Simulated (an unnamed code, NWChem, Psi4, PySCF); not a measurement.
The cost of calculations on CH4Mg

CH4Mg has 6 atoms, and is taken here as neutral and with spin multiplicity 1.

Neighbour distances: Mg–C 2.10 Å, Mg–H 1.72 Å, C–H 1.10 Å. Single points, computed with the unnamed code. Settings: no search from other starts. Each one ran with 2 threads of an Arm Neoverse V1.

Method      Basis                       Energy (hartree)  Correlation energy (hartree)  HOMO–LUMO gap (eV)  Wall time  Notes
PBE-D4      def2-TZVP (87 functions)    −240.38640        –                             4.62                1.1 s      started from an earlier run
revPBE-D4   def2-TZVP (87 functions)    −240.52571        –                             4.62                0.76 s     started from an earlier run
r²SCAN-D4   def2-TZVP (87 functions)    −240.51715        –                             5.35                1.7 s      started from an earlier run
HF          6-31G (30 functions)        −239.73814        –                             11.18               0.21 s
HSE06-D4    def2-TZVP (87 functions)    −240.40529        –                             5.70                1.2 s      started from an earlier run
LC-ωPBE     def2-TZVP (87 functions)    −240.47557        –                             10.83               1.4 s      started from an earlier run
r²SCANh-D4  def2-TZVP (87 functions)    −240.51346        –                             5.98                2.0 s      started from an earlier run
PBE-QIDH    def2-TZVP (87 functions)    −240.36771        –                             –                   1.4 s      2 frozen orbitals; started from an earlier run
MP2         def2-TZVP (87 functions)    −240.16995        −0.38417                      –                   0.55 s     2 frozen orbitals; started from an earlier run
RPA@PBE     def2-TZVP (87 functions)    −240.41240        −0.64329                      –                   1.6 s      2 frozen orbitals; started from an earlier run
CCSD(T)     def2-TZVPD (108 functions)  −240.21416        −0.42798                      –                   6.0 s      2 frozen orbitals; started from an earlier run

No ratio to PBE-D4/def2-TZVP is drawn for the higher levels, because of different settings or a start from an earlier run.

Another geometry was used too. Neighbour distances: Mg–C 2.08 Å, Mg–H 1.71 Å, C–H 1.10 Å. Single points, run with PySCF 2.14.0. Settings: def2-TZVPP (119 functions); density fitting. Each one ran with 8 threads of an Intel Xeon Platinum 8375C (Ice Lake).

Method     Energy (hartree)  Correlation energy (hartree)  HOMO–LUMO gap (eV)  Dipole (D)  Notes
PBE-D4     −240.38760        –                             4.65                0.51
r²SCAN-D4  −240.51867        –                             5.38                0.48
ωB97M-V    −240.52895        –                             9.74                0.46
B2PLYP     −240.45677        –                             –                   –           3 frozen orbitals
MP2        −240.15087        −0.36360                      –                   –           3 frozen orbitals
CCSD(T)    −240.18931        −0.40204                      –                   –           3 frozen orbitals

MP2 gives 90 % of the correlation energy of CCSD(T).

Another geometry was used too. Neighbour distances: Mg–C 2.10 Å, Mg–H 1.68 Å, C–H 1.09 to 1.10 Å. Single points, run with NWChem 7.3.0. Hardware for each run: 1 thread of an AMD EPYC 9R45 (Zen 5).

Method  Basis                     Energy (hartree)  Correlation energy (hartree)  HOMO–LUMO gap (eV)  Dipole (D)  Notes
SVWN5   pcseg-1 (44 functions)    −239.18080        –                             3.97                1.91        also forces
HF      pcseg-1 (44 functions)    −239.72386        –                             –                   2.54        also forces
B3LYP   pcseg-1 (44 functions)    −240.55881        –                             5.36                2.12        also forces
CCSD    def2-TZVP (87 functions)  −240.19325        −0.41464                      –                   –           2 frozen orbitals

No ratio to SVWN5/pcseg-1 is drawn for B3LYP/pcseg-1 or CCSD/def2-TZVP, because of different settings or a very short run.

The geometry is the same as just above. Single points, computed with Psi4 1.11. Settings: cc-pVTZ (120 functions).

Method   Energy (hartree)  Correlation energy (hartree)  HOMO–LUMO gap (eV)  Dipole (D)  Notes
ωB97M-V  −240.52682        –                             8.79                2.18
B2PLYP   −240.42404        –                             –                   –           2 frozen orbitals
CCSD(T)  −240.07775        −0.29222                      –                   –           2 frozen orbitals

The CCSD(T)/cc-pVTZ run was launched with:
    python run_ase.py

Times are wall-clock times, each measured once on a shared host, where other jobs can slow it. The times of the unnamed code are those of a development build of December 2026. Results belong to these settings; their convergence is not shown here.
